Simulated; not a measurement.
# BaCaSe2 at 2 levels of theory: results, times and hardware

The system is a crystal of composition BaCaSe2. A run at the r²SCAN level (8 atoms, 6×6×6 k mesh) took 36 s, on 2 threads of an Arm Neoverse V1.

Cell: 8 atoms, space group I4_1/amd, edges of 7.705 Å, angles of 131.2°, 131.2° and 71.6°, 31.71 Å³ per atom. Single points with forces and stress, computed with an electronic-structure code. Settings: a 6×6×6 k mesh; no spin polarisation. Each one ran with 2 threads of an Arm Neoverse V1.
- PBE (plane waves to 420 eV with PAW; also bands on a path): 22 s; gap 2.05 eV, pressure 0.3 GPa, largest force 0.011 eV/Å
- r²SCAN (plane waves to 500 eV with PAW): 36 s; gap 2.47 eV, pressure 0.0 GPa, largest force 0.000 eV/Å

No cost ratio is given, since the runs differ in settings.

The r²SCAN run was launched with `dft run input.yaml --threads 2 --pin off --max-ram 3686MiB --backend cpu --events-out ev --progress --plain --runs-dir out`.

Each time is the wall time of a single run on a host shared with other jobs, which makes it rough. The times of the program are those of a development build of December 2026. Gaps are read on the k mesh, which can miss the band edges. The results hold for the settings shown, and need not be converged.
